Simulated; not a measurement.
CH7NSeSi at 2 levels of theory: results, times and hardware

CH7NSeSi has 11 atoms, and is taken here with a charge of −1 and with spin multiplicity 2. A run at the B2GP-PLYP/x2c-TZVPPall level (250 basis functions) needed 48 s, on 4 threads of an Arm Neoverse V2.

Neighbour distances include: Si–Se 2.28 Å, C–Se 1.96 Å, Si–N 1.71 Å, Si–H 1.48 to 1.49 Å. Single point with forces, run with an electronic-structure code. Settings: x2c-TZVPPall (250 functions); unrestricted; no search from other starts. B2GP-PLYP (16 frozen orbitals) took 48 s on 4 threads of an Arm Neoverse V2. Result: energy −2816.32249 hartree.

Another geometry was used too. Neighbour distances include: Si–Se 2.27 Å, C–Se 1.88 Å, Si–N 1.89 Å, Si–H 1.31 to 1.52 Å. The geometry need not be a minimum. Single point with forces, computed with an electronic-structure code. Settings: def2-mTZVP (117 functions); restricted open-shell. RPBE-D4 took 9.5 s on 4 threads of an Arm Neoverse V2. Result: energy −2787.95609 hartree.

The B2GP-PLYP/x2c-TZVPPall run was launched with:
    dft run in.yaml --threads 4 --pin off --events-out ev --progress --plain --max-ram 10444MiB

Each time is the wall time of a single run on a host shared with other jobs, which makes it rough. The times of the program are those of a development build of December 2026. Unless noted, its times include a search for a lower state from other starts. The results hold for the settings shown, and need not be converged.
